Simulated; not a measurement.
# Timings for C2H4HfO3: MP2 and CCSD(T)

C2H4HfO3 has 10 atoms, and is taken here as neutral and with spin multiplicity 3, which need not be its ground state. A run at the CCSD(T)/def2-SVP level (122 basis functions) finished in 2.4 min, on 2 threads of an Arm Neoverse V2.

Neighbour distances include: Hf–O 1.92 to 2.24 Å, Hf–C 2.17 to 2.24 Å, C–O 1.24 Å, O–H 0.95 Å. Single points, run with an electronic-structure code. Settings: unrestricted; core potential. Each run used 2 threads of an Arm Neoverse V2.

| Method | Basis | Energy (hartree) | Correlation energy (hartree) | Wall time | Notes |
| --- | --- | --- | --- | --- | --- |
| MP2 | def2-TZVPP (267 functions) | −351.61789 | −1.29163 | 32 s | 5 frozen orbitals |
| CCSD(T) | def2-SVP (122 functions) | −350.98721 | −1.05178 | 2.4 min | 5 frozen orbitals |

No cost ratio is given, since the runs differ in settings.

The CCSD(T)/def2-SVP run was launched with `dft run input.yaml --threads 2 --pin off --max-ram 5220MiB --events-out events.jsonl --progress --plain --runs-dir runs`.

Times are wall-clock times, each measured once on a shared host, where other jobs can slow it. The times of the program are those of a development build of December 2026. Unless noted, its times include a search for a lower state from other starts. The results hold for the settings shown, and need not be converged.
